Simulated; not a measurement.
# The cost of calculations on TlIn3

The system is a crystal of composition TlIn3. A relaxation of cell and atoms at the r²SCAN level (4 atoms, 14×14×4 k mesh) took 2.4 min, on 1 thread of an AMD EPYC 9R14 (Zen 4). Every run below took under five minutes.

Starting cell: 4 atoms, space group P4/mmm, edges of 3.216, 3.216 and 10.586 Å, angles of 90°, 27.37 Å³ per atom. Relaxations of cell and atoms, computed with an electronic-structure code. Settings: no spin polarisation.
- PBE (plane waves to 420 eV with PAW; 14×14×6 mesh): 2.5 min on 1 thread of an Intel Xeon Platinum 8375C (Ice Lake); relaxed volume 28.42 Å³/atom, no gap
- PBEsol (plane waves to 420 eV with PAW; 14×14×4 mesh; also fields on a grid): 4.0 min on 1 thread of an Arm Neoverse N1; relaxed volume 26.27 Å³/atom, no gap
- r²SCAN (plane waves to 500 eV with PAW; 14×14×4 mesh): 2.4 min on 1 thread of an AMD EPYC 9R14 (Zen 4); relaxed volume 27.25 Å³/atom, no gap

No ratio to PBE is drawn for r²SCAN, since the runs differ in hardware and settings.

The r²SCAN run was launched with `dft run input.yaml --threads 1 --pin off --max-ram 2560MiB --backend cpu --events-out ev --progress --plain --runs-dir out`.

Each time is the wall time of a single run on a shared host, where other jobs can slow it. The program was a development build of December 2026, and later builds may differ in speed. The results hold for the settings shown, and need not be converged.
